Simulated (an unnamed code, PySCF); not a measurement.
# How long does CAM-B3LYP take for C3H4F3NO?

C3H4F3NO (SMILES N=CCOC(F)(F)F) has 12 atoms, and is taken here as neutral and with spin multiplicity 1. A TDDFT calculation at the CAM-B3LYP/def2-SVPD level (204 basis functions) finished in 32 s in PySCF, on 1 thread of an Arm Neoverse V2.

Neighbour distances include: C–F 1.32 to 1.35 Å, C–O 1.32 to 1.44 Å, C–N 1.24 Å, C–C 1.51 Å. Single points, computed with the unnamed code. Hardware for each run: 4 threads of an Arm Neoverse V1.
- r²SCAN-D4 (def2-SVP, 132 functions; no search from other starts): energy −545.54470 hartree
- HF (STO-3G, 44 functions): energy −536.20955 hartree

Another geometry was used too. Neighbour distances include: C–F 1.33 to 1.38 Å, C–O 1.32 to 1.43 Å, C–N 1.23 Å, C–C 1.53 Å. TDDFT calculation with polarisability, computed with PySCF 2.14.0 (with in-house routines). Settings: def2-SVPD (204 functions); density fitting. CAM-B3LYP (5 singlets and 2 triplets) took 32 s on 1 thread of an Arm Neoverse V2. Result: lowest singlet excitation 5.11 eV, HOMO–LUMO gap 9.82 eV.

The r²SCAN-D4/def2-SVP run was launched with `dft run input.yaml --threads 4 --pin off --max-ram 7830MiB --events-out events.jsonl --progress --plain --runs-dir runs`.

Each time is the wall time of a single run on a host shared with other jobs, which makes it rough. The unnamed code was a development build of December 2026. The results hold for the settings shown, and need not be converged.
